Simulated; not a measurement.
The cost of calculations on Ba7HfZr8O24

The system is a supercell of composition Ba7HfZr8O24 with a charge of +1 per cell. A run at the HSE06 level (40 atoms, 1×1×1 shifted k mesh) took 17 s, on one NVIDIA GB200 GPU and 8 threads of an Arm Neoverse V2. Every run below took under a minute.

Cell: 40 atoms, edges of 8.362 Å, angles of 90°, 14.62 Å³ per atom. Single point with forces, populations and analysis of states, computed with an electronic-structure code. Settings: plane waves to 420 eV with PAW; a 1×1×1 shifted k mesh; spin-polarised; symmetry off. HSE06 took 17 s on one NVIDIA GB200 GPU and 8 threads of an Arm Neoverse V2. Result: gap 1.96 eV, largest force 0.129 eV/Å, net moment 1.00 μB.

Starting cell: 40 atoms, edges of 8.362 Å, angles of 90°, 14.62 Å³ per atom. Its atoms' positions may differ from those above. Relaxation of the atoms, computed with an electronic-structure code. Further output: populations. Settings: plane waves to 420 eV with PAW; a 1×1×1 shifted k mesh; spin-polarised; symmetry off. PBEsol took 16 s on one NVIDIA GB200 GPU and 8 threads of an Arm Neoverse V2. Result: gap 0.73 eV, net moment 1.00 μB.

The HSE06 run was launched with:
    dft run in.yaml --threads 8 --pin off --max-ram 118750MiB --runs-dir r --events-out ev --progress --plain --backend cuda --devices 0, --max-vram 170GiB

Times are wall-clock times, each measured once on a host shared with other jobs, which makes it rough. Other jobs may have used the GPU too. The times of the program are those of a development build of December 2026. With spin, its times can include a search for a lower state. Gaps lie between the cell's highest filled and lowest empty level on the k mesh. The 1×1×1 mesh is coarse, and a denser one would cost more. The results hold for the settings shown, and need not be converged.
